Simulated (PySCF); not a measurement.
What PBE and B3LYP cost for C2H4Br2OSi

C2H4Br2OSi (SMILES BrC=CO[SiH2]Br) has 10 atoms, and is taken here as neutral and with spin multiplicity 1. An NMR calculation at the B3LYP/pcSseg-1 level (177 basis functions) finished in 22 s in PySCF, on 1 thread of an Arm Neoverse V2. Every run below took under a minute.

Neighbour distances include: Si–Br 2.22 Å, C–Br 1.88 Å, Si–O 1.68 Å, C–O 1.33 Å. NMR calculations, computed with PySCF 2.14.0 (with in-house routines). Settings: pcSseg-1 (177 functions); density fitting. Each one ran with 1 thread of an Arm Neoverse V2.

Method   Mean C shielding (ppm)  Mean H shielding (ppm)  HOMO–LUMO gap (eV)  Wall time
BLYP     49.9                    25.25                   4.78                25 s
PBE      56.0                    24.97                   4.79                25 s
B3LYP    51.7                    25.36                   6.50                22 s
PBE0     58.1                    25.16                   6.95                22 s
ωB97X-D  57.7                    25.38                   10.58               31 s

On like hardware and at like settings, PBE0 took about 0.88 times as long as PBE. A ratio under one can come from fewer iterations or a quieter host.

Each time is the wall time of a single run on a host shared with other jobs, which makes it rough. The results hold for the settings shown, and need not be converged.
